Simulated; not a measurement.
# Timings for LiAlH3S: PBE, CCSD(T) and more

LiAlH3S has 6 atoms, and is taken here with a charge of +1 and with spin multiplicity 1. A run at the CCSD(T)/def2-TZVPP level (145 basis functions) finished in 7.0 s, on 2 threads of an Arm Neoverse V2. Every run below took under ten seconds.

Neighbour distances: Al–S 2.04 Å, Li–S 2.24 Å, Al–H 1.56 Å, H–H 0.76 Å. No bond of normal length joins LiAlHS and H2, which come within 2.14 Å. Single points, run with an electronic-structure code. Settings: def2-TZVPP (145 functions). Each run used 2 threads of an Arm Neoverse V2.

| Method | Energy (hartree) | Correlation energy (hartree) | HOMO–LUMO gap (eV) | Wall time | Notes |
| --- | --- | --- | --- | --- | --- |
| PBE-D4 | −649.43980 | – | – | 1.1 s |  |
| r²SCAN-D4 | −649.71722 | – | – | 2.8 s |  |
| B3LYP-D4 | −649.83324 | – | – | 1.9 s |  |
| PBE0-D4 | −649.50125 | – | 6.10 | 1.6 s |  |
| ωB97M-V | −649.72028 | – | – | 6.0 s |  |
| CCSD(T) | −648.84854 | −0.34837 | – | 7.0 s | 10 frozen orbitals |

At the same numerical settings on the same kind of machine, r²SCAN-D4 took about 2.4 times as long as PBE-D4, ωB97M-V about 5.2 times and CCSD(T) about 6.1 times.

The CCSD(T) run was launched with `dft run in.yaml --threads 2 --pin off --events-out ev --progress --plain --max-ram 4352MiB`.

Each time is the wall time of a single run on a shared host, where other jobs can slow it. The times of the program are those of a development build of December 2026. Unless noted, its times include a search for a lower state from other starts. The results hold for the settings shown, and need not be converged.
